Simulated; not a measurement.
# AlGePHF at 2 levels of theory: results, times and hardware

AlGePHF (SMILES [F][Al]1[PH][Ge]1) has 5 atoms, and is taken here as neutral and with spin multiplicity 3, which need not be its ground state. A run at the r²SCAN-D4/def2-SVP level (87 basis functions) took 2.4 s, on 2 threads of an Intel Xeon Platinum 8259CL (Cascade Lake).

Neighbour distances include: Ge–P 2.46 Å, Al–Ge 2.41 Å, Al–P 2.36 Å, Al–F 1.66 Å. Single points, computed with an electronic-structure code. Settings: unrestricted. Each run used 2 threads of an Intel Xeon Platinum 8259CL (Cascade Lake).

| Method | Basis | Energy (hartree) | Wall time | Notes |
| --- | --- | --- | --- | --- |
| r²SCAN-D4 | def2-SVP (87 functions) | −2760.64995 | 2.4 s | no search from other starts |
| HF | STO-3G (42 functions) | −2726.24499 | 0.94 s |  |

No cost ratio is given, since the runs differ in settings.

The r²SCAN-D4/def2-SVP run was launched with `dft run input.yaml --threads 2 --pin off --max-ram 4350MiB --events-out events.jsonl --progress --plain --runs-dir runs`.

Each time is the wall time of a single run on a host shared with other jobs, which makes it rough. The times of the program are those of a development build of December 2026. Unless noted, its times include a search for a lower state from other starts. The results hold for the settings shown, and need not be converged.
